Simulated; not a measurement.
The cost of calculations on Li63GaO32

The system is a supercell of composition Li63GaO32. A run at the HSE06 level (96 atoms, 1×1×1 shifted k mesh) finished in 3.4 min, on 7 threads of an Arm Neoverse V2. Every run below took under five minutes.

Cell: 96 atoms, edges of 9.160 Å, angles of 90°, 8.01 Å³ per atom. Single point with forces, populations and analysis of states, run with an electronic-structure code. Settings: plane waves to 420 eV with PAW; a 1×1×1 shifted k mesh; no spin polarisation; symmetry off. HSE06 took 3.4 min on 7 threads of an Arm Neoverse V2. Result: gap 3.18 eV, largest force 0.095 eV/Å.

Starting cell: 96 atoms, edges of 9.160 Å, angles of 90°, 8.01 Å³ per atom. Its atoms' positions may differ from those above. Relaxation of the atoms, computed with an electronic-structure code. Further output: populations. Settings: plane waves to 420 eV with PAW; a 1×1×1 shifted k mesh; no spin polarisation; symmetry off. PBEsol took 36 s on 7 threads of an Arm Neoverse V2. Result: gap 2.23 eV.

The HSE06 run was launched with:
    dft run in.yaml --threads 7 --pin off --max-ram 13300MiB --runs-dir r --events-out ev --progress --plain

Each time is the wall time of a single run on a shared host, where other jobs can slow it. The program was a development build of December 2026, and later builds may differ in speed. Gaps lie between the cell's highest filled and lowest empty level on the k mesh. Results belong to these settings; their convergence is not shown here.
